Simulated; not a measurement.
How long does CCSD(T) take for C2H8SiSn?

C2H8SiSn (SMILES [SnH3][CH]1C[SiH2]1) has 12 atoms, and is taken here as neutral and with spin multiplicity 1. A run at the CCSD(T)/def2-TZVPP level (266 basis functions) needed 3.7 min, on 4 threads of an Arm Neoverse V1. Every run below took under five minutes.

Neighbour distances include: Sn–C 2.12 Å, Si–C 1.84 to 1.85 Å, C–C 1.55 Å, Sn–H 1.71 Å. Single points, computed with an electronic-structure code. Settings: core potential. Hardware for each run: 4 threads of an Arm Neoverse V1.

Method     Basis                       Energy (hartree)  Correlation energy (hartree)  HOMO–LUMO gap (eV)  Dipole (D)  Wall time  Notes
PBE-D4     def2-TZVPP (266 functions)  −584.52034        –                             4.95                0.78        2.9 s      also forces
r²SCAN-D4  def2-TZVPP (266 functions)  −584.79056        –                             5.44                0.78        5.5 s      also forces
B3LYP-D4   def2-TZVPP (266 functions)  −584.90233        –                             6.36                0.82        6.0 s      also forces
PBE0-D4    def2-TZVPP (266 functions)  −584.57610        –                             6.79                –           3.4 s
ωB97X-V    def2-TZVPP (266 functions)  −584.70220        –                             10.86               –           9.5 s
B2PLYP     def2-TZVPP (266 functions)  −584.37106        –                             –                   –           6.5 s      11 frozen orbitals
MP2        def2-QZVPP (506 functions)  −583.70311        −1.04938                      –                   –           24 s       11 frozen orbitals
CCSD(T)    def2-TZVPP (266 functions)  −583.51908        −0.87990                      –                   –           3.7 min    11 frozen orbitals

With matching settings and hardware, r²SCAN-D4/def2-TZVPP took about 1.9 times as long as PBE-D4/def2-TZVPP, and B3LYP-D4/def2-TZVPP about 2.1 times. No ratio to PBE-D4/def2-TZVPP is drawn for the other higher levels, since the runs differ in settings.

The CCSD(T)/def2-TZVPP run was launched with:
    dft run in.yaml --threads 4 --pin off --events-out ev --progress --plain --max-ram 10444MiB

Each time is the wall time of a single run on a host shared with other jobs, which makes it rough. The times of the program are those of a development build of December 2026. Unless noted, its times include a search for a lower state from other starts. The results hold for the settings shown, and need not be converged.
